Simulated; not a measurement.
# CH9AlBNSi at 8 levels of theory: results, times and hardware

CH9AlBNSi (SMILES BN([SiH3])[CH2][AlH2]) has 14 atoms, and is taken here as neutral and with spin multiplicity 1. A run at the CCSD(T)/def2-TZVPP level (303 basis functions) needed 17 min, on 4 threads of an Arm Neoverse V1.

Neighbour distances include: Si–N 1.76 Å, Al–C 2.00 Å, C–N 1.48 Å, B–N 1.38 Å. Single points, run with an electronic-structure code. Each one ran with 4 threads of an Arm Neoverse V1.

| Method | Basis | Energy (hartree) | Correlation energy (hartree) | HOMO–LUMO gap (eV) | Dipole (D) | Wall time | Notes |
| --- | --- | --- | --- | --- | --- | --- | --- |
| PBE-D4 | def2-TZVPP (303 functions) | −654.66363 | – | 4.73 | 2.05 | 4.1 s | also forces |
| r²SCAN-D4 | def2-TZVPP (303 functions) | −654.99482 | – | 5.26 | 2.02 | 8.5 s | also forces |
| PBE0-D4 | def2-TZVPP (303 functions) | −654.73887 | – | 6.91 | – | 5.5 s |  |
| ωB97M-V | def2-TZVPP (303 functions) | −655.01526 | – | 10.92 | 1.96 | 20 s | also forces |
| ωB97X-V | def2-TZVPP (303 functions) | −655.00820 | – | 11.39 | – | 14 s |  |
| B2PLYP | def2-TZVPP (303 functions) | −654.77359 | – | – | – | 9.0 s | 13 frozen orbitals |
| MP2 | def2-QZVPP (581 functions) | −653.95135 | −0.74798 | – | – | 44 s | 13 frozen orbitals |
| CCSD(T) | def2-TZVPP (303 functions) | −653.97402 | −0.79323 | – | – | 17 min | 13 frozen orbitals |

With matching settings and hardware, r²SCAN-D4/def2-TZVPP took about 2.1 times as long as PBE-D4/def2-TZVPP, and ωB97M-V/def2-TZVPP about 4.7 times. No ratio to PBE-D4/def2-TZVPP is drawn for the other higher levels, since the runs differ in settings.

The CCSD(T)/def2-TZVPP run was launched with `dft run in.yaml --threads 4 --pin off --events-out ev --progress --plain --max-ram 10444MiB`.

Each time is the wall time of a single run on a shared host, where other jobs can slow it. The times of the program are those of a development build of December 2026. Unless noted, its times include a search for a lower state from other starts. Results belong to these settings; their convergence is not shown here.
